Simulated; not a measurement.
# The cost of calculations on C2H11BO2Si

C2H11BO2Si has 17 atoms, and is taken here as neutral and with spin multiplicity 3, which need not be its ground state. A run at the PBE-QIDH/pcseg-2 level (338 basis functions) needed 4.5 min, on 4 threads of an Arm Neoverse V2. Every run below took under five minutes.

Neighbour distances include: Si–O 1.65 Å, B–O 1.37 Å, B–C 1.57 to 1.58 Å, Si–H 1.48 to 1.49 Å. No bond of normal length joins C2H7BO and SiH4O, which come within 2.88 Å. Single points, run with an electronic-structure code. Settings: unrestricted. Hardware for each run: 4 threads of an Arm Neoverse V2.

| Method | Basis | Energy (hartree) | Wall time | Notes |
| --- | --- | --- | --- | --- |
| ωB97M-V | STO-3G (45 functions) | −540.65030 | 9.5 s |  |
| PBE-QIDH | pcseg-2 (338 functions) | −547.01871 | 4.5 min | 10 frozen orbitals; also forces |

No cost ratio is given, since the runs differ in settings.

The PBE-QIDH/pcseg-2 run was launched with `dft run in.yaml --threads 4 --pin off --events-out ev --progress --plain --max-ram 11315MiB`.

Times are wall-clock times, each measured once on a shared host, where other jobs can slow it. The program was a development build of December 2026, and later builds may differ in speed. Unless noted, its times include a search for a lower state from other starts. The results hold for the settings shown, and need not be converged.
